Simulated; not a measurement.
# Timings for CH9NOSi3: r²SCAN, CCSD(T) and more

CH9NOSi3 (SMILES C1N[SiH2]O[SiH2][SiH2]1) has 15 atoms, and is taken here as neutral and with spin multiplicity 1. A run at the CCSD(T)/def2-SVP level (141 basis functions) finished in 18 s, on 4 threads of an Arm Neoverse V1.

Neighbour distances include: Si–Si 2.36 Å, Si–O 1.67 Å, Si–N 1.73 Å, Si–C 1.92 Å. Single points, run with an electronic-structure code. Each one ran with 4 threads of an Arm Neoverse V1.
- MP2 (def2-TZVPP, 345 functions; 18 frozen orbitals): 9.3 s; energy −1040.41531 hartree, correlation energy −0.97845 hartree
- CCSD(T) (def2-SVP, 141 functions; 18 frozen orbitals): 18 s; energy −1039.78860 hartree, correlation energy −0.87451 hartree

No cost ratio is given, since the runs differ in settings.

Another geometry was used too. Neighbour distances include: Si–Si 2.31 Å, Si–O 1.63 Å, Si–N 1.72 Å, Si–C 1.93 Å. Single point, computed with an electronic-structure code. Settings: def2-SVP (141 functions); no search from other starts. r²SCAN-D4 took 2.2 s on 4 threads of an Arm Neoverse V1. Result: energy −1041.48440 hartree.

The CCSD(T)/def2-SVP run was launched with `dft run input.yaml --threads 4 --pin off --max-ram 7830MiB --events-out events.jsonl --progress --plain --runs-dir runs`.

Times are wall-clock times, each measured once on a shared host, where other jobs can slow it. The program was a development build of December 2026, and later builds may differ in speed. Unless noted, its times include a search for a lower state from other starts. Results belong to these settings; their convergence is not shown here.
